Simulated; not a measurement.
# C4H4FN3: results and run times by method

C4H4FN3 (SMILES C=Nc1n[nH]cc1F) has 12 atoms, and is taken here as neutral and with spin multiplicity 1. A run at the r²SCAN-D4/def2-SVP level (132 basis functions) needed 1.6 s, on 4 threads of an Arm Neoverse V1. Every run below took under ten seconds.

Neighbour distances include: C–F 1.33 Å, N–N 1.32 Å, C–N 1.26 to 1.37 Å, C–C 1.37 to 1.42 Å. Single points, computed with an electronic-structure code. Hardware for each run: 4 threads of an Arm Neoverse V1.
- r²SCAN-D4 (def2-SVP, 132 functions; no search from other starts): 1.6 s; energy −418.33535 hartree
- HF (STO-3G, 44 functions): 0.18 s; energy −411.11089 hartree

No cost ratio is given, since the runs differ in settings.

The r²SCAN-D4/def2-SVP run was launched with `dft run input.yaml --threads 4 --pin off --max-ram 7830MiB --events-out events.jsonl --progress --plain --runs-dir runs`.

Times are wall-clock times, each measured once on a host shared with other jobs, which makes it rough. The program was a development build of December 2026, and later builds may differ in speed. Unless noted, its times include a search for a lower state from other starts. The results hold for the settings shown, and need not be converged.
